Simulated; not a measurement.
# The cost of calculations on C2H10MoO2Si2

C2H10MoO2Si2 has 17 atoms, and is taken here with a charge of +1 and with spin multiplicity 2. A run at the B2PLYP/def2-TZVP level (298 basis functions) took 42 s, on 4 threads of an Arm Neoverse V2, building on an earlier run. Every run below took under a minute.

Neighbour distances include: Mo–O 1.70 Å, Mo–C 2.10 Å, Si–C 1.90 Å, Si–H 1.50 to 1.51 Å. Single points, computed with an electronic-structure code. Settings: def2-TZVP (298 functions); unrestricted; no search from other starts; core potential. Each one ran with 4 threads of an Arm Neoverse V2.
- PBE-D4 (started from an earlier run): 12 s; energy −879.21877 hartree
- PBE0-D4: 37 s; energy −879.19001 hartree
- B2PLYP (14 frozen orbitals; started from an earlier run): 42 s; energy −879.16812 hartree

No ratio to PBE-D4 is drawn for PBE0-D4 or B2PLYP, because of different settings or a start from an earlier run. ⟨S²⟩ of the unrestricted determinant reaches 0.98, against 0.75 for a pure spin state.

The B2PLYP run was launched with `dft run in.yaml --threads 4 --pin off --events-out ev --progress --plain --max-ram 4787MiB`.

Each time is the wall time of a single run on a host shared with other jobs, which makes it rough. The program was a development build of December 2026, and later builds may differ in speed. The results hold for the settings shown, and need not be converged.
